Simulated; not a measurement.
Timings for ZnSiH3Cl: LDA, CCSD(T) and more

ZnSiH3Cl (SMILES [SiH3][Zn][Cl]) has 6 atoms, and is taken here as neutral and with spin multiplicity 1. A run at the CCSD(T)/def2-TZVPP level (190 basis functions) took 52 s, on 2 threads of an Arm Neoverse V2.

Neighbour distances: Zn–Cl 2.12 Å, Zn–Si 2.35 Å, Si–H 1.49 Å. Single points, run with an electronic-structure code. Each one ran with 2 threads of an Arm Neoverse V2.

Method      Basis                       Energy (hartree)  Correlation energy (hartree)  HOMO–LUMO gap (eV)  Dipole (D)  Wall time  Notes
LDA         def2-TZVPP (190 functions)  −2525.40181       –                             5.41                –           1.1 s
revPBE-D4   def2-TZVPP (190 functions)  −2530.71708       –                             5.47                –           1.9 s
B97M-V      def2-TZVPP (190 functions)  −2530.42177       –                             5.75                –           9.0 s
r²SCAN-D4   def2-TZVPP (190 functions)  −2530.89989       –                             5.92                2.12        6.0 s      also forces
HSE06-D4    def2-TZVPP (190 functions)  −2530.43335       –                             6.44                –           3.9 s
PBE0-D4     def2-TZVPP (190 functions)  −2530.44982       –                             7.19                –           3.3 s
r²SCAN0-D4  def2-TZVPP (190 functions)  −2530.85549       –                             7.49                –           6.5 s
PBE-QIDH    def2-TZVPP (190 functions)  −2530.02978       –                             –                   –           6.0 s      19 frozen orbitals
MP2         def2-QZVPP (330 functions)  −2529.01538       −0.88590                      –                   –           13 s       19 frozen orbitals
RPA@PBE     def2-TZVPP (190 functions)  −2529.20486       −1.20586                      –                   –           4.2 s      19 frozen orbitals
CCSD(T)     def2-TZVPP (190 functions)  −2528.90606       −0.84036                      –                   –           52 s       19 frozen orbitals

With matching settings and hardware, PBE-QIDH/def2-TZVPP took about 5.5 times as long as LDA/def2-TZVPP, RPA@PBE/def2-TZVPP about 3.8 times and CCSD(T)/def2-TZVPP about 47 times. No ratio to LDA/def2-TZVPP is drawn for r²SCAN-D4/def2-TZVPP or MP2/def2-QZVPP, since the runs differ in settings.

The CCSD(T)/def2-TZVPP run was launched with:
    dft run in.yaml --threads 2 --pin off --events-out ev --progress --plain --max-ram 4352MiB

Each time is the wall time of a single run on a shared host, where other jobs can slow it. The program was a development build of December 2026, and later builds may differ in speed. Unless noted, its times include a search for a lower state from other starts. The results hold for the settings shown, and need not be converged.
